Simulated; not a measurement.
Timings for AlBH6: PBEsol and r²SCAN

The system is a crystal of composition AlBH6. A relaxation of cell and atoms at the r²SCAN+rVV10 level (8 atoms, 8×8×8 k mesh) needed 18 s, on 4 threads of an Arm Neoverse V1. Every run below took under a minute.

Starting cell: 8 atoms, space group R-3, edges of 4.256 Å, angles of 56.1°, 6.20 Å³ per atom. Relaxation of cell and atoms, computed with an electronic-structure code. Further output: fields on a grid. Settings: plane waves to 500 eV with PAW; an 8×8×8 k mesh; no spin polarisation. r²SCAN+rVV10 took 18 s on 4 threads of an Arm Neoverse V1. Result: relaxed volume 6.34 Å³/atom, gap 0.36 eV.

Starting cell: 8 atoms, space group R-3, edges of 4.881 Å, angles of 58.1°, 9.84 Å³ per atom. Relaxation of cell and atoms, run with an electronic-structure code. Settings: plane waves to 420 eV with PAW; a 6×6×6 k mesh; no spin polarisation. PBEsol took 8.9 s on 4 threads of an Arm Neoverse V1. Result: relaxed volume 6.20 Å³/atom, gap 0.12 eV.

The r²SCAN+rVV10 run was launched with:
    dft run input.yaml --threads 4 --pin off --max-ram 4608MiB --backend cpu --events-out ev --progress --plain --runs-dir out

Times are wall-clock times, each measured once on a shared host, where other jobs can slow it. The program was a development build of December 2026, and later builds may differ in speed. Gaps are read on the k mesh, which can miss the band edges. The results hold for the settings shown, and need not be converged.
